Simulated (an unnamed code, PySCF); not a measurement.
C3H6O3S: results and run times by method

C3H6O3S (SMILES O=S1OCCCO1) has 13 atoms, and is taken here as neutral and with spin multiplicity 1.

Neighbour distances: S–O 1.45 to 1.67 Å, C–O 1.42 Å, C–C 1.52 Å, C–H 1.10 to 1.11 Å. Single points, run with PySCF 2.14.0 (with in-house routines). Settings: def2-TZVP (259 functions); density fitting. Hardware for each run: 1 thread of an Arm Neoverse V1.

Method     Energy (hartree)  HOMO–LUMO gap (eV)  Dipole (D)  Wall time
BLYP       −741.82819        5.41                4.96        43 s
r²SCAN     −741.71953        5.88                5.09        57 s
BHandHLYP  −741.71718        10.30               5.57        17 s
CAM-B3LYP  −741.79147        10.39               5.40        22 s
PBE0       −741.40164        7.83                5.21        18 s

At the same numerical settings on the same kind of machine, r²SCAN took about 1.3 times as long as BLYP, and PBE0 about 0.42 times. A ratio under one can come from fewer iterations or a quieter host.

Another geometry was used too. Neighbour distances: S–O 1.46 to 1.70 Å, C–O 1.43 to 1.44 Å, C–C 1.53 to 1.54 Å, C–H 1.10 Å. Single points, computed with the unnamed code. Each one ran with 4 threads of an Arm Neoverse V1.

Method   Basis                       Energy (hartree)  Correlation energy (hartree)  Notes
MP2      def2-TZVPP (312 functions)  −740.71347        −1.40452                      11 frozen orbitals
CCSD(T)  def2-SVP (132 functions)    −739.91655        −1.19513                      11 frozen orbitals

The CCSD(T)/def2-SVP run was launched with:
    dft run input.yaml --threads 4 --pin off --max-ram 7830MiB --events-out events.jsonl --progress --plain --runs-dir runs

Each time is the wall time of a single run on a shared host, where other jobs can slow it. The results hold for the settings shown, and need not be converged.
